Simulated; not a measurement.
# What HF and r²SCAN cost for CH5Cl2Si2

CH5Cl2Si2 (SMILES C[Si+](Cl)[SiH2]Cl) has 10 atoms, and is taken here with a charge of +1 and with spin multiplicity 1. A run at the r²SCAN-D4/def2-SVP level (111 basis functions) finished in 1.1 s, on 2 threads of an Intel Xeon 6975P-C (Granite Rapids). Every run below took under ten seconds.

Neighbour distances include: Si–Cl 1.97 to 1.99 Å, Si–Si 2.39 Å, Si–C 1.89 Å, Si–H 1.46 Å. Single points, run with an electronic-structure code. Hardware for each run: 2 threads of an Intel Xeon 6975P-C (Granite Rapids).

| Method | Basis | Energy (hartree) | HOMO–LUMO gap (eV) | Wall time | Notes |
| --- | --- | --- | --- | --- | --- |
| r²SCAN-D4 | def2-SVP (111 functions) | −1539.66130 | 3.29 | 1.1 s | no search from other starts |
| HF | STO-3G (46 functions) | −1520.59595 | – | 0.16 s |  |

No cost ratio is given, since the runs differ in settings.

The r²SCAN-D4/def2-SVP run was launched with `dft run input.yaml --threads 2 --pin off --max-ram 4350MiB --events-out events.jsonl --progress --plain --runs-dir runs`.

Each time is the wall time of a single run on a host shared with other jobs, which makes it rough. The program was a development build of December 2026, and later builds may differ in speed. Unless noted, its times include a search for a lower state from other starts. Results belong to these settings; their convergence is not shown here.
